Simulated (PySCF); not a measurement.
Timings for SiHSI3: PBE, CCSD(T) and more

SiHSI3 has 6 atoms, and is taken here as neutral and with spin multiplicity 1. A run at the CCSD(T)/def2-SVP level (119 basis functions) finished in 2.2 min in PySCF, on 2 threads of an Intel Xeon Platinum 8488C (Sapphire Rapids). Every run below took under five minutes.

Neighbour distances: Si–I 2.43 Å, Si–S 2.12 Å, S–H 1.35 Å. Single points, computed with PySCF 2.14.0. Settings: density fitting; core potential. Hardware for each run: 2 threads of an Intel Xeon Platinum 8488C (Sapphire Rapids).

Method     Basis                       Energy (hartree)  Correlation energy (hartree)  HOMO–LUMO gap (eV)  Dipole (D)  Wall time  Notes
PBE-D4     def2-TZVPP (248 functions)  −1581.25664       –                             3.48                0.72        31 s
SVWN5      def2-TZVPP (248 functions)  −1577.87202       –                             3.39                0.77        24 s
r²SCAN-D4  def2-TZVPP (248 functions)  −1581.89767       –                             3.96                0.77        46 s
B3LYP-D4   def2-TZVPP (248 functions)  −1581.93059       –                             4.91                0.74        24 s
PBE0-D4    def2-TZVPP (248 functions)  −1581.39209       –                             5.38                0.77        24 s
ωB97M-V    def2-TZVPP (248 functions)  −1581.50725       –                             9.27                0.79        2.0 min
B2PLYP     def2-TZVPP (248 functions)  −1580.84525       –                             –                   –           28 s       22 frozen orbitals
MP2        def2-TZVPP (248 functions)  −1578.99206       −1.78511                      –                   –           9.6 s      22 frozen orbitals
CCSD(T)    def2-SVP (119 functions)    −1577.56348       −0.63326                      –                   –           2.2 min    22 frozen orbitals

At the same numerical settings on the same kind of machine, ωB97M-V/def2-TZVPP took about 4.0 times as long as PBE-D4/def2-TZVPP, B2PLYP/def2-TZVPP about 0.90 times and MP2/def2-TZVPP about 0.31 times. A ratio under one can come from fewer iterations or a quieter host. No ratio to PBE-D4/def2-TZVPP is drawn for CCSD(T)/def2-SVP, since the runs differ in settings.

The CCSD(T)/def2-SVP run was launched with:
    python input.py

Times are wall-clock times, each measured once on a host shared with other jobs, which makes it rough. The results hold for the settings shown, and need not be converged.
